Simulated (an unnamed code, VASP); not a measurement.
# The cost of calculations on Ga8Sb7As

The system is a periodic cell of composition Ga8Sb7As. A run at the r²SCAN level (64 atoms, 1×1×1 shifted k mesh) needed 33 s in the unnamed code, on one NVIDIA H100 GPU and 5 threads of an AMD EPYC 7R13 (Zen 3).

Cell: 64 atoms, edges of 12.107 Å, angles of 90°, 27.73 Å³ per atom. Single point with forces, populations and analysis of states, run with the unnamed code. Settings: plane waves to 500 eV with PAW; a 1×1×1 shifted k mesh; no spin polarisation; symmetry off. r²SCAN took 33 s on one NVIDIA H100 GPU and 5 threads of an AMD EPYC 7R13 (Zen 3). Result: gap 1.07 eV, largest force 0.032 eV/Å.

The cell is the same as above. Single point with forces and stress, run with VASP 6.6.1. Settings: plane waves to 500 eV with PAW (As, Ga_d, Sb); a 1×1×1 shifted k mesh; no spin polarisation; symmetry off. PBEsol result: gap 0.69 eV, pressure 0.1 GPa, largest force 0.031 eV/Å.

The r²SCAN run was launched with `dft run in.yaml --threads 5 --pin off --max-ram 61750MiB --runs-dir r --events-out ev --progress --plain --backend cuda --devices 0, --max-vram 37GiB`.

Each time is the wall time of a single run on a host shared with other jobs, which makes it rough. Other jobs may have used the GPU too. The unnamed code was a development build of December 2026, and later builds may differ in speed. Gaps are read on the k mesh, which can miss the band edges. Results belong to these settings; their convergence is not shown here.
